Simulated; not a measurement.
# The cost of calculations on Mg6Te6

Mg6Te6 has 12 atoms, and is taken here as neutral and with spin multiplicity 1. A run at the MP2/def2-SVP level (264 basis functions) finished in 26 s, on 4 threads of an Arm Neoverse V2, building on an earlier run. Every run below took under a minute.

Neighbour distances: Mg–Te 2.63 Å. Single points, computed with an electronic-structure code. Settings: def2-SVP (264 functions); no search from other starts; core potential; started from an earlier run. Hardware for each run: 4 threads of an Arm Neoverse V2.

| Method | Energy (hartree) | Correlation energy (hartree) | HOMO–LUMO gap (eV) | Dipole (D) | Wall time | Notes |
| --- | --- | --- | --- | --- | --- | --- |
| PBE-D4 | −2807.99271 | – | 2.61 | 0.03 | 14 s | also forces |
| r²SCAN-D4 | −2809.25888 | – | 3.02 | – | 27 s |  |
| PBE0-D4 | −2808.22871 | – | 4.11 | – | 24 s |  |
| MP2 | −2800.74873 | −0.89748 | – | – | 26 s | 30 frozen orbitals |

No ratio to PBE-D4 is drawn for r²SCAN-D4, PBE0-D4 or MP2, since the runs differ in settings.

The MP2 run was launched with `dft run in.yaml --threads 4 --pin off --events-out ev --progress --plain --max-ram 6963MiB`.

Each time is the wall time of a single run on a host shared with other jobs, which makes it rough. The times of the program are those of a development build of December 2026. Results belong to these settings; their convergence is not shown here.
